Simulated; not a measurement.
# The cost of calculations on PdAu2

PdAu2 has 3 atoms, and is taken here as neutral and with spin multiplicity 3, which need not be its ground state. A run at the CCSD(T)/def2-TZVP level (120 basis functions) took 83 s, on 4 threads of an Arm Neoverse N1, building on an earlier run. Every run below took under five minutes.

Neighbour distances: Au–Au 2.71 Å, Pd–Au 2.59 Å. Single points, run with an electronic-structure code. Settings: def2-TZVP (120 functions); unrestricted; no search from other starts; core potential; started from an earlier run. Each one ran with 4 threads of an Arm Neoverse N1.

| Method | Energy (hartree) | Correlation energy (hartree) | Wall time | Notes |
| --- | --- | --- | --- | --- |
| PBE-D4 | −399.50234 | – | 11 s |  |
| r²SCAN-D4 | −399.55190 | – | 14 s |  |
| BHLYP-D4 | −399.00040 | – | 17 s |  |
| HSE06-D4 | −399.36546 | – | 10 s |  |
| r²SCAN0-D4 | −399.37505 | – | 20 s |  |
| B2PLYP | −398.84307 | – | 18 s | no frozen orbitals |
| RPA@PBE | −398.27409 | −1.73035 | 10 s | no frozen orbitals |
| CCSD(T) | −397.89358 | −1.24836 | 83 s | no frozen orbitals |

No ratio to PBE-D4 is drawn for the higher levels, because of different settings or a start from an earlier run.

The CCSD(T) run was launched with `dft run in.yaml --threads 4 --pin off --events-out ev --progress --plain --max-ram 3916MiB`.

Each time is the wall time of a single run on a host shared with other jobs, which makes it rough. The times of the program are those of a development build of December 2026. Results belong to these settings; their convergence is not shown here.
